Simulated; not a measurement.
C4H7BO: results and run times by method

C4H7BO (SMILES BC(=C)C(=C)O) has 13 atoms, and is taken here as neutral and with spin multiplicity 1. A run at the r²SCAN-D4/def2-SVP level (119 basis functions) finished in 10 s, on 2 threads of an Intel Xeon at 2.5 GHz (Skylake/Cascade Lake). Every run below took under a minute.

Neighbour distances include: C–O 1.37 Å, C–C 1.33 to 1.48 Å, B–C 1.55 Å, O–H 0.96 Å. Single points, run with an electronic-structure code. Each run used 2 threads of an Intel Xeon at 2.5 GHz (Skylake/Cascade Lake).

Method     Basis                     Energy (hartree)  HOMO–LUMO gap (eV)  Wall time  Notes
r²SCAN-D4  def2-SVP (119 functions)  −256.29735        2.95                10 s       no search from other starts
HF         STO-3G (37 functions)     −251.80723        –                   2.1 s

No ratio is drawn from the two times, since the runs differ in settings. A busy host probably lengthened the run of HF/STO-3G.

The r²SCAN-D4/def2-SVP run was launched with:
    dft run input.yaml --threads 2 --pin off --max-ram 5220MiB --events-out events.jsonl --progress --plain --runs-dir runs

Each time is the wall time of a single run on a host shared with other jobs, which makes it rough. The times of the program are those of a development build of December 2026. Unless noted, its times include a search for a lower state from other starts. Results belong to these settings; their convergence is not shown here.
